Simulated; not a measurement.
# Timings for C2H5AlBr: wPBEh and PBE0

C2H5AlBr has 9 atoms, and is taken here with a charge of −1 and with spin multiplicity 1. A run at the PBE0/def2-TZVPD level (219 basis functions) took 3.9 s, on 2 threads of an Intel Xeon 6975P-C (Granite Rapids).

Neighbour distances: Al–Br 2.30 Å, Al–C 1.93 to 1.96 Å, C–H 1.09 to 1.10 Å. Single point, run with an electronic-structure code. Settings: def2-TZVPD (219 functions); no search from other starts. PBE0 took 3.9 s on 2 threads of an Intel Xeon 6975P-C (Granite Rapids). Result: energy −2895.40685 hartree.

Another geometry was used too. Neighbour distances: Al–Br 2.27 Å, Al–C 1.92 to 1.94 Å, C–H 1.09 Å. Single point with forces, computed with an electronic-structure code. Settings: def2-mTZVP (111 functions). wPBEh took 1.6 s on 4 threads of an Intel Xeon Platinum 8488C (Sapphire Rapids). Result: energy −2895.38750 hartree.

The PBE0/def2-TZVPD run was launched with `dft run input.yaml --threads 2 --pin off --max-ram 4350MiB --events-out events.jsonl --progress --plain --runs-dir runs`.

Each time is the wall time of a single run on a shared host, where other jobs can slow it. The program was a development build of December 2026, and later builds may differ in speed. Unless noted, its times include a search for a lower state from other starts. The results hold for the settings shown, and need not be converged.
